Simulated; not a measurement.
# C2H7BMgO at 4 levels of theory: results, times and hardware

C2H7BMgO (SMILES CB[O][Mg][CH3]) has 12 atoms, and is taken here as neutral and with spin multiplicity 1. A run at the CCSD(T)/def2-SVP level (109 basis functions) took 22 s, on 2 threads of an Intel Xeon at 2.5 GHz (Skylake/Cascade Lake). Every run below took under a minute.

Neighbour distances include: Mg–O 1.82 Å, Mg–C 2.08 Å, B–O 1.34 Å, B–C 1.58 Å. Single points, computed with an electronic-structure code. Hardware for each run: 2 threads of an Intel Xeon at 2.5 GHz (Skylake/Cascade Lake).

| Method | Basis | Energy (hartree) | Correlation energy (hartree) | HOMO–LUMO gap (eV) | Dipole (D) | Wall time | Notes |
| --- | --- | --- | --- | --- | --- | --- | --- |
| PBE0 | def2-TZVPD (249 functions) | −380.41172 | – | 5.78 | 2.15 | 17 s | also forces |
| MP2 | def2-TZVPP (254 functions) | −380.03178 | −0.89865 | – | – | 12 s | 5 frozen orbitals |
| CCSD(T) | def2-SVP (109 functions) | −379.52288 | −0.66576 | – | – | 22 s | 5 frozen orbitals |

No ratio to PBE0/def2-TZVPD is drawn for MP2/def2-TZVPP or CCSD(T)/def2-SVP, since the runs differ in settings.

Another geometry was used too. Neighbour distances include: Mg–O 1.75 Å, Mg–C 2.08 Å, B–O 1.31 Å, B–C 1.60 Å. Single point, computed with an electronic-structure code. Settings: def2-SVP (109 functions); no search from other starts. r²SCAN-D4 took 4.5 s on 2 threads of an Intel Xeon at 2.5 GHz (Skylake/Cascade Lake). Result: energy −380.30585 hartree.

The CCSD(T)/def2-SVP run was launched with `dft run input.yaml --threads 2 --pin off --max-ram 4350MiB --events-out events.jsonl --progress --plain --runs-dir runs`.

Times are wall-clock times, each measured once on a shared host, where other jobs can slow it. The times of the program are those of a development build of December 2026. Unless noted, its times include a search for a lower state from other starts. Results belong to these settings; their convergence is not shown here.
